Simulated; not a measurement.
# The cost of calculations on BaZn2Se3

The system is a crystal of composition BaZn2Se3. A run at the r²SCAN level (6 atoms, 8×8×8 k mesh) finished in 9.6 s, on 2 threads of an AMD EPYC 9R45 (Zen 5).

Cell: 6 atoms, space group I4/mmm, edges of 8.591 Å, angles of 150.1°, 150.1° and 42.8°, 26.19 Å³ per atom. Single points with forces, stress and bands on a path, run with an electronic-structure code. Settings: an 8×8×8 k mesh; no spin polarisation. Hardware for each run: 2 threads of an AMD EPYC 9R45 (Zen 5).
- PBE (plane waves to 420 eV with PAW): 5.1 s; no gap, pressure 1.1 GPa, largest force 0.149 eV/Å
- r²SCAN (plane waves to 500 eV with PAW): 9.6 s; gap 0.31 eV, pressure 0.0 GPa, largest force 0.000 eV/Å

No cost ratio is given, since the runs differ in settings.

The r²SCAN run was launched with `dft run input.yaml --threads 2 --pin off --max-ram 3686MiB --backend cpu --events-out ev --progress --plain --runs-dir out`.

Each time is the wall time of a single run on a host shared with other jobs, which makes it rough. The program was a development build of December 2026, and later builds may differ in speed. Gaps are read on the k mesh, which can miss the band edges. Results belong to these settings; their convergence is not shown here.
